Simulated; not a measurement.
# The cost of calculations on C6H9NS

C6H9NS (SMILES NC1=CC=C(S)CC1) has 17 atoms, and is taken here as neutral and with spin multiplicity 1. A run at the CCSD(T)/def2-SVP level (161 basis functions) needed 2.3 min, on 2 threads of an Intel Xeon at 2.5 GHz (Skylake/Cascade Lake).

Neighbour distances include: C–S 1.77 Å, C–N 1.37 Å, C–C 1.35 to 1.52 Å, S–H 1.36 Å. Single points, run with an electronic-structure code. Hardware for each run: 2 threads of an Intel Xeon at 2.5 GHz (Skylake/Cascade Lake).
- PBE0 (def2-SVPD, 239 functions; also forces): 29 s; energy −686.19039 hartree, HOMO–LUMO gap 4.64 eV, dipole 3.75 D
- MP2 (def2-TZVPP, 385 functions; 12 frozen orbitals): 48 s; energy −685.87831 hartree, correlation energy −1.36152 hartree
- CCSD(T) (def2-SVP, 161 functions; 12 frozen orbitals): 2.3 min; energy −685.28204 hartree, correlation energy −1.21943 hartree

No ratio to PBE0/def2-SVPD is drawn for MP2/def2-TZVPP or CCSD(T)/def2-SVP, since the runs differ in settings.

Another geometry was used too. Neighbour distances include: C–S 1.77 Å, C–N 1.38 Å, C–C 1.34 to 1.53 Å, S–H 1.33 Å. Single point, run with an electronic-structure code. Settings: def2-SVP (161 functions); no search from other starts. r²SCAN-D4 took 7.2 s on 2 threads of an Intel Xeon at 2.5 GHz (Skylake/Cascade Lake). Result: energy −686.44600 hartree, HOMO–LUMO gap 3.17 eV.

The CCSD(T)/def2-SVP run was launched with `dft run input.yaml --threads 2 --pin off --max-ram 5220MiB --events-out events.jsonl --progress --plain --runs-dir runs`.

Each time is the wall time of a single run on a host shared with other jobs, which makes it rough. The program was a development build of December 2026, and later builds may differ in speed. Unless noted, its times include a search for a lower state from other starts. The results hold for the settings shown, and need not be converged.
